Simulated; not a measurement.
# Timings for Be5Pd: PBE and r²SCAN

The system is a crystal of composition Be5Pd. A relaxation of cell and atoms at the r²SCAN level (6 atoms, 12×12×12 k mesh) needed 80 s, on 1 thread of an Arm Neoverse V1. Every run below took under five minutes.

Starting cell: 6 atoms, space group P6/mmm, edges of 4.299, 4.299 and 3.453 Å, angles of 90°, 90° and 120°, 9.21 Å³ per atom. Relaxations of cell and atoms, computed with an electronic-structure code. Settings: a 12×12×12 k mesh; no spin polarisation.

| Method | Basis | Relaxed volume (Å³/atom) | Gap (eV) | Wall time | Hardware | Notes |
| --- | --- | --- | --- | --- | --- | --- |
| PBE | PAW, 420 eV | 9.15 | none | 40 s | 1 thread, Arm Neoverse V2 | also fields on a grid |
| r²SCAN | PAW, 500 eV | 9.08 | none | 80 s | 1 thread, Arm Neoverse V1 |  |

No cost ratio is given, since the runs differ in hardware and settings.

The r²SCAN run was launched with `dft run input.yaml --threads 1 --pin off --max-ram 2560MiB --backend cpu --events-out ev --progress --plain --runs-dir out`.

Times are wall-clock times, each measured once on a host shared with other jobs, which makes it rough. The times of the program are those of a development build of December 2026. Results belong to these settings; their convergence is not shown here.
